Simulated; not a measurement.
# The cost of calculations on C5H10OSi

C5H10OSi (SMILES CC1C=CC[SiH2]O1) has 17 atoms, and is taken here as neutral and with spin multiplicity 1. A run at the CCSD(T)/def2-SVP level (152 basis functions) finished in 56 s, on 4 threads of an Arm Neoverse N1. Every run below took under a minute.

Neighbour distances include: Si–O 1.67 Å, Si–C 1.88 Å, C–O 1.42 Å, C–C 1.35 to 1.53 Å. Single points, run with an electronic-structure code. Each one ran with 4 threads of an Arm Neoverse N1.
- MP2 (def2-TZVPP, 368 functions; 11 frozen orbitals): 17 s; energy −560.28497 hartree, correlation energy −1.18662 hartree
- CCSD(T) (def2-SVP, 152 functions; 11 frozen orbitals): 56 s; energy −559.75565 hartree, correlation energy −1.06839 hartree

No cost ratio is given, since the runs differ in settings.

Another geometry was used too. Neighbour distances include: Si–O 1.62 Å, Si–C 1.90 Å, C–O 1.40 Å, C–C 1.32 to 1.53 Å. Single point, run with an electronic-structure code. Settings: def2-SVP (152 functions); no search from other starts. r²SCAN-D4 took 3.3 s on 4 threads of an Arm Neoverse N1. Result: energy −560.80187 hartree.

The CCSD(T)/def2-SVP run was launched with `dft run input.yaml --threads 4 --pin off --max-ram 7830MiB --events-out events.jsonl --progress --plain --runs-dir runs`.

Times are wall-clock times, each measured once on a host shared with other jobs, which makes it rough. The program was a development build of December 2026, and later builds may differ in speed. Unless noted, its times include a search for a lower state from other starts. The results hold for the settings shown, and need not be converged.
